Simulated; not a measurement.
Rb2LiNb2Te2O12: results and run times by method

The system is a periodic cell of composition Rb2LiNb2Te2O12. A run at the r²SCAN level (19 atoms, 6×6×6 k mesh) needed 8.6 min, on 2 threads of an Arm Neoverse V2.

Cell: 19 atoms, space group P1, edges of 7.454, 7.483 and 7.513 Å, angles of 60.2°, 61.1° and 60.2°, 15.77 Å³ per atom. Single points with forces, stress, populations and field gradients, computed with an electronic-structure code. Settings: no spin polarisation. Each run used 2 threads of an Arm Neoverse V2.

Method  Basis        k mesh  Gap (eV)  Pressure (GPa)  Largest force (eV/Å)  Wall time
PBE     PAW, 420 eV  5×5×5   none      −1.4            0.600                 2.7 min
r²SCAN  PAW, 500 eV  6×6×6   none      −5.6            0.844                 8.6 min

No ratio is drawn from the two times, since the runs differ in settings. The forces show that the atoms are well away from equilibrium.

The r²SCAN run was launched with:
    dft run input.yaml --threads 2 --pin off --max-ram 5120MiB --backend cpu --events-out ev --progress --plain --runs-dir out

Times are wall-clock times, each measured once on a host shared with other jobs, which makes it rough. The program was a development build of December 2026, and later builds may differ in speed. The results hold for the settings shown, and need not be converged.
